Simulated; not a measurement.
# How long does r²SCAN take for TaHO2?

The system is a crystal of composition TaHO2. A run at the r²SCAN level (8 atoms, 10×6×6 k mesh) needed 39 s, on 1 thread of an Intel Xeon Platinum 8259CL (Cascade Lake). Every run below took under five minutes.

Cell: 8 atoms, space group Pmmn, edges of 2.950, 5.956 and 5.642 Å, angles of 90°, 12.39 Å³ per atom. Single points with forces and stress, computed with an electronic-structure code. Settings: a 10×6×6 k mesh; no spin polarisation. Each run used 1 thread of an Intel Xeon Platinum 8259CL (Cascade Lake).
- PBE (plane waves to 420 eV with PAW; also bands on a path, DOS, Bader charges and populations): 3.2 min; gap 2.13 eV, pressure 0.0 GPa, largest force 0.002 eV/Å
- r²SCAN (plane waves to 500 eV with PAW): 39 s; gap 2.47 eV, pressure −4.2 GPa, largest force 0.360 eV/Å

No ratio is drawn from the two times, since the runs differ in settings.

The r²SCAN run was launched with `dft run input.yaml --threads 1 --pin off --max-ram 2560MiB --backend cpu --events-out ev --progress --plain --runs-dir out`.

Times are wall-clock times, each measured once on a host shared with other jobs, which makes it rough. The program was a development build of December 2026, and later builds may differ in speed. Gaps are read on the k mesh, which can miss the band edges. The results hold for the settings shown, and need not be converged.
